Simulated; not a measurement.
# The cost of calculations on B2SiH3F

B2SiH3F (SMILES B[Si]BF) has 7 atoms, and is taken here as neutral and with spin multiplicity 1. A run at the r²SCAN-D4/def2-SVP level (75 basis functions) finished in 7.3 s, on 1 thread of an Intel Xeon at 2.5 GHz (Skylake/Cascade Lake). Every run below took under ten seconds.

Neighbour distances: B–Si 1.86 to 1.89 Å, B–F 1.35 Å, B–H 1.17 to 1.18 Å. Single points, computed with an electronic-structure code. Each one ran with 1 thread of an Intel Xeon at 2.5 GHz (Skylake/Cascade Lake).

| Method | Basis | Energy (hartree) | HOMO–LUMO gap (eV) | Wall time | Notes |
| --- | --- | --- | --- | --- | --- |
| r²SCAN-D4 | def2-SVP (75 functions) | −440.45433 | 1.72 | 7.3 s | no search from other starts |
| HF | STO-3G (27 functions) | −434.03781 | – | 1.4 s |  |

No ratio is drawn from the two times, since the runs differ in settings. A busy host probably lengthened the run of r²SCAN-D4/def2-SVP.

The r²SCAN-D4/def2-SVP run was launched with `dft run input.yaml --threads 1 --pin off --max-ram 2610MiB --events-out events.jsonl --progress --plain --runs-dir runs`.

Times are wall-clock times, each measured once on a host shared with other jobs, which makes it rough. The times of the program are those of a development build of December 2026. Unless noted, its times include a search for a lower state from other starts. Results belong to these settings; their convergence is not shown here.
